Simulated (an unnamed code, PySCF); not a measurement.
The cost of calculations on C5H6O

C5H6O (SMILES C=C1C=C1OC) has 12 atoms, and is taken here as neutral and with spin multiplicity 1. A run at the CCSD(T)/def2-TZVPP level (270 basis functions) finished in 3.8 min in the unnamed code, on 4 threads of an Arm Neoverse V1.

Neighbour distances: C–O 1.31 to 1.43 Å, C–C 1.32 to 1.45 Å, C–H 1.08 to 1.09 Å. Single points, run with the unnamed code. Hardware for each run: 4 threads of an Arm Neoverse V1.

Method     Basis                       Energy (hartree)  Correlation energy (hartree)  HOMO–LUMO gap (eV)  Dipole (D)  Wall time  Notes
PBE-D4     def2-TZVPP (270 functions)  −269.01169        –                             3.82                2.04        2.8 s      also forces
r²SCAN-D4  def2-TZVPP (270 functions)  −269.18331        –                             4.23                2.08        4.8 s      also forces
PBE0-D4    def2-TZVPP (270 functions)  −269.02653        –                             5.88                –           3.0 s
ωB97M-V    def2-TZVPP (270 functions)  −269.22559        –                             10.10               1.97        11 s       also forces
ωB97X-V    def2-TZVPP (270 functions)  −269.25196        –                             10.32               –           7.5 s
B2PLYP     def2-TZVPP (270 functions)  −269.10824        –                             –                   –           6.0 s      6 frozen orbitals
MP2        def2-QZVPP (522 functions)  −268.76984        −1.09415                      –                   –           27 s       6 frozen orbitals
CCSD(T)    def2-TZVPP (270 functions)  −268.76927        −1.10544                      –                   –           3.8 min    6 frozen orbitals

With matching settings and hardware, r²SCAN-D4/def2-TZVPP took about 1.7 times as long as PBE-D4/def2-TZVPP, and ωB97M-V/def2-TZVPP about 3.9 times. No ratio to PBE-D4/def2-TZVPP is drawn for the other higher levels, since the runs differ in settings.

Another geometry was used too. Neighbour distances: C–O 1.32 to 1.42 Å, C–C 1.31 to 1.45 Å, C–H 1.06 to 1.09 Å. NMR calculations with field gradients, computed with PySCF 2.14.0 (with in-house routines). Settings: density fitting. Each one ran with 1 thread of an Arm Neoverse V2.

Method  Basis                     Mean C shielding (ppm)  Mean H shielding (ppm)  HOMO–LUMO gap (eV)  Notes
OPBE    pcJ-1 (222 functions)     89.2                    27.47                   4.00                also a triplet excitation
PBE0    pcSseg-1 (132 functions)  86.0                    27.42                   5.99

The CCSD(T)/def2-TZVPP run was launched with:
    dft run in.yaml --threads 4 --pin off --events-out ev --progress --plain --max-ram 10444MiB

Times are wall-clock times, each measured once on a host shared with other jobs, which makes it rough. The times of the unnamed code are those of a development build of December 2026. Unless noted, its times include a search for a lower state from other starts. Results belong to these settings; their convergence is not shown here.
